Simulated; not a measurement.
# AlBNH6 at 2 levels of theory: results, times and hardware

AlBNH6 (SMILES B[NH][AlH3-]) has 9 atoms, and is taken here with a charge of −1 and with spin multiplicity 3, which need not be its ground state. A run at the PBE0/def2-TZVPD level (171 basis functions) took 23 s, on 2 threads of an Arm Neoverse V2. Every run below took under a minute.

Neighbour distances include: Al–N 1.92 Å, B–N 1.39 Å, Al–H 1.63 to 1.64 Å, N–H 1.02 Å. Single point, computed with an electronic-structure code. Settings: def2-TZVPD (171 functions); unrestricted. PBE0 took 23 s on 2 threads of an Arm Neoverse V2. Result: energy −325.36207 hartree.

Another geometry was used too. Neighbour distances include: Al–N 1.88 Å, B–N 1.38 Å, Al–H 1.61 to 1.63 Å, N–H 1.02 Å. Single point, computed with an electronic-structure code. Settings: def2-SVPD (112 functions); unrestricted; no search from other starts. r²SCAN-D4 took 3.6 s on 2 threads of an Arm Neoverse V2. Result: energy −325.33459 hartree.

The PBE0/def2-TZVPD run was launched with `dft run input.yaml --threads 2 --pin off --max-ram 4350MiB --events-out events.jsonl --progress --plain --runs-dir runs`.

Each time is the wall time of a single run on a host shared with other jobs, which makes it rough. The times of the program are those of a development build of December 2026. Unless noted, its times include a search for a lower state from other starts. Results belong to these settings; their convergence is not shown here.
